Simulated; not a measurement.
# The cost of calculations on CH6AlFSi

CH6AlFSi (SMILES [F][AlH][CH2][SiH3]) has 10 atoms, and is taken here as neutral and with spin multiplicity 3, which need not be its ground state. A run at the PBE0/def2-TZVPD level (217 basis functions) took 20 s, on 2 threads of an Arm Neoverse V1.

Neighbour distances include: Al–F 1.67 Å, Si–C 1.89 Å, Al–C 1.94 Å, Si–H 1.49 Å. Single point, run with an electronic-structure code. Settings: def2-TZVPD (217 functions); unrestricted. PBE0 took 20 s on 2 threads of an Arm Neoverse V1. Result: energy −673.04933 hartree.

Another geometry was used too. Neighbour distances include: Al–F 1.65 Å, Si–C 1.91 Å, Al–C 1.98 Å, Si–H 1.46 to 1.47 Å. Single point, computed with an electronic-structure code. Settings: def2-SVP (94 functions); unrestricted; no search from other starts. r²SCAN-D4 took 4.8 s on 2 threads of an Arm Neoverse V1. Result: energy −672.95694 hartree.

The PBE0/def2-TZVPD run was launched with `dft run input.yaml --threads 2 --pin off --max-ram 4350MiB --events-out events.jsonl --progress --plain --runs-dir runs`.

Times are wall-clock times, each measured once on a host shared with other jobs, which makes it rough. The program was a development build of December 2026, and later builds may differ in speed. Unless noted, its times include a search for a lower state from other starts. The results hold for the settings shown, and need not be converged.
